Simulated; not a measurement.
# What LDA and CCSD(T) cost for C2H9FInN

C2H9FInN (SMILES [CH3][In-]([CH3])([NH3+])[F]) has 14 atoms, and is taken here as neutral and with spin multiplicity 1. A run at the CCSD(T)/def2-TZVPP level (300 basis functions) needed 22 min, on 4 threads of an Arm Neoverse V2.

Neighbour distances include: In–F 2.02 Å, In–N 2.37 Å, In–C 2.15 Å, N–H 1.01 to 1.02 Å. Single points, computed with an electronic-structure code. Settings: core potential. Each one ran with 4 threads of an Arm Neoverse V2.

| Method | Basis | Energy (hartree) | Correlation energy (hartree) | HOMO–LUMO gap (eV) | Dipole (D) | Wall time | Notes |
| --- | --- | --- | --- | --- | --- | --- | --- |
| LDA | def2-TZVPP (300 functions) | −424.32376 | – | 5.09 | – | 1.7 s |  |
| BLYP-D4 | def2-TZVPP (300 functions) | −426.41375 | – | 4.85 | – | 3.0 s |  |
| B97M-V | def2-TZVPP (300 functions) | −426.47965 | – | 5.43 | – | 13 s |  |
| r²SCAN-D4 | def2-TZVPP (300 functions) | −426.47282 | – | 5.87 | 4.53 | 6.5 s | also forces |
| CAM-B3LYP-D4 | def2-TZVPP (300 functions) | −426.41486 | – | 9.05 | – | 4.8 s |  |
| HSE06-D4 | def2-TZVPP (300 functions) | −426.25134 | – | 6.26 | – | 4.6 s |  |
| PBE0-D4 | def2-TZVPP (300 functions) | −426.26590 | – | 7.02 | – | 4.3 s |  |
| PBE-QIDH | def2-TZVPP (300 functions) | −426.03009 | – | – | – | 8.5 s | 8 frozen orbitals |
| MP2 | def2-QZVPP (580 functions) | −425.64291 | −1.40266 | – | – | 37 s | 8 frozen orbitals |
| RPA@PBE | def2-TZVPP (300 functions) | −425.95779 | −1.79653 | – | – | 10 s | 8 frozen orbitals |
| CCSD(T) | def2-TZVPP (300 functions) | −425.44656 | −1.21926 | – | – | 22 min | 8 frozen orbitals |

At the same numerical settings on the same kind of machine, PBE-QIDH/def2-TZVPP took about 5.0 times as long as LDA/def2-TZVPP, RPA@PBE/def2-TZVPP about 5.9 times and CCSD(T)/def2-TZVPP about 770 times. No ratio to LDA/def2-TZVPP is drawn for r²SCAN-D4/def2-TZVPP or MP2/def2-QZVPP, since the runs differ in settings.

The CCSD(T)/def2-TZVPP run was launched with `dft run in.yaml --threads 4 --pin off --events-out ev --progress --plain --max-ram 11315MiB`.

Each time is the wall time of a single run on a shared host, where other jobs can slow it. The times of the program are those of a development build of December 2026. Unless noted, its times include a search for a lower state from other starts. The results hold for the settings shown, and need not be converged.
